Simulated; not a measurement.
The cost of calculations on Al4P3

Al4P3 has 7 atoms, and is taken here with a charge of −1 and with spin multiplicity 3, which need not be its ground state. A run at the PBE0-D4/def2-TZVPD level (301 basis functions) needed 2.0 min, on 4 threads of an Intel Xeon at 2.5 GHz.

Neighbour distances: Al–P 2.20 to 2.44 Å, Al–Al 2.78 to 2.88 Å. Single points, run with an electronic-structure code. Settings: def2-TZVPD (301 functions); unrestricted; no search from other starts. Hardware for each run: 4 threads of an Intel Xeon at 2.5 GHz.

Method      Energy (hartree)  Wall time  Notes
PBE-D4      −1993.01201       28 s       started from an earlier run
PBE0-D4     −1993.16688       2.0 min
r²SCAN0-D4  −1993.77605       85 s       started from an earlier run

No ratio to PBE-D4 is drawn for PBE0-D4 or r²SCAN0-D4, because of different settings or a start from an earlier run. The highest filled level lies above zero in at least one run, where the extra charge is then held only by the finite basis.

The PBE0-D4 run was launched with:
    dft run in.yaml --threads 4 --pin off --events-out ev --progress --plain --max-ram 4787MiB

Each time is the wall time of a single run on a host shared with other jobs, which makes it rough. The times of the program are those of a development build of December 2026. The results hold for the settings shown, and need not be converged.
